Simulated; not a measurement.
# What PBE and CCSD(T) cost for CH4ClGaO

CH4ClGaO has 8 atoms, and is taken here as neutral and with spin multiplicity 1. A run at the CCSD(T)/def2-TZVPP level (208 basis functions) took 1.7 min, on 4 threads of an Arm Neoverse V1. Every run below took under five minutes.

Neighbour distances include: Ga–Cl 2.14 Å, Ga–O 1.77 Å, C–O 1.41 Å, Ga–H 1.54 Å. Single points, computed with an electronic-structure code. Each run used 4 threads of an Arm Neoverse V1.

| Method | Basis | Energy (hartree) | Correlation energy (hartree) | HOMO–LUMO gap (eV) | Wall time | Notes |
| --- | --- | --- | --- | --- | --- | --- |
| BLYP-D4 | def2-TZVPP (208 functions) | −2500.96399 | – | – | 2.2 s |  |
| PBE-D4 | def2-TZVPP (208 functions) | −2500.30753 | – | – | 2.2 s |  |
| B97M-V | def2-TZVPP (208 functions) | −2500.41106 | – | – | 9.5 s |  |
| r²SCAN-D4 | def2-TZVPP (208 functions) | −2500.82002 | – | – | 4.5 s |  |
| HF | STO-3G (41 functions) | −2469.12123 | – | – | 0.15 s |  |
| B3LYP-D4 | def2-TZVPP (208 functions) | −2500.99953 | – | – | 3.4 s |  |
| PBE0-D4 | def2-TZVPP (208 functions) | −2500.38962 | – | 7.08 | 5.5 s |  |
| ωB97M-V | def2-TZVPP (208 functions) | −2500.74573 | – | – | 10 s |  |
| B2PLYP | def2-TZVPP (208 functions) | −2500.34099 | – | – | 6.0 s | 16 frozen orbitals |
| MP2 | def2-QZVPP (393 functions) | −2499.12584 | −1.12341 | – | 25 s | 16 frozen orbitals |
| RPA@PBE | def2-TZVPP (208 functions) | −2499.19431 | −1.31988 | – | 8.0 s | 16 frozen orbitals |
| CCSD(T) | def2-TZVPP (208 functions) | −2498.83109 | −0.88762 | – | 1.7 min | 16 frozen orbitals |

At the same numerical settings on the same kind of machine, B2PLYP/def2-TZVPP took about 2.7 times as long as PBE-D4/def2-TZVPP, RPA@PBE/def2-TZVPP about 3.6 times and CCSD(T)/def2-TZVPP about 46 times. No ratio to PBE-D4/def2-TZVPP is drawn for MP2/def2-QZVPP, since the runs differ in settings.

The CCSD(T)/def2-TZVPP run was launched with `dft run in.yaml --threads 4 --pin off --events-out ev --progress --plain --max-ram 9574MiB`.

Each time is the wall time of a single run on a host shared with other jobs, which makes it rough. The program was a development build of December 2026, and later builds may differ in speed. Unless noted, its times include a search for a lower state from other starts. Results belong to these settings; their convergence is not shown here.
